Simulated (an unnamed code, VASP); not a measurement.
How long does r²SCAN take for AgBiI4?

The system is a crystal of composition AgBiI4. A relaxation of cell and atoms at the r²SCAN+rVV10 level (6 atoms, 4×4×4 k mesh) took 42 min in VASP, with 1 MPI rank on an AMD EPYC (Zen 5).

Starting cell: 6 atoms, space group P4/mmm, edges of 5.316, 5.316 and 7.547 Å, angles of 90°, 35.55 Å³ per atom. Relaxation of cell and atoms, computed with VASP 6.6.1. Settings: plane waves to 550 eV with PAW (Ag, Bi_d, I); a 4×4×4 k mesh; no spin polarisation. r²SCAN+rVV10 took 42 min with 1 MPI rank on an AMD EPYC (Zen 5). Result: relaxed volume 36.80 Å³/atom, no gap.

The time of r²SCAN+rVV10 includes a first relaxation with PBE, which took 6.3 min.

Starting cell: 6 atoms, space group P1, edges of 5.269, 5.332 and 7.500 Å, angles of 89.9°, 89.8° and 89.8°, 35.11 Å³ per atom. Relaxation of cell and atoms, computed with the unnamed code. Further output: fields on a grid. Settings: plane waves to 420 eV with PAW; a 4×4×2 k mesh; no spin polarisation; PBEsol. Result: relaxed volume 37.58 Å³/atom, gap 0.98 eV.

Each step of the r²SCAN+rVV10 run was launched with:
    mpirun -np 1 vasp_std > vasp.out

Each time is the wall time of a single run on a shared host, where other jobs can slow it. Gaps are read on the k mesh, which can miss the band edges. Results belong to these settings; their convergence is not shown here.
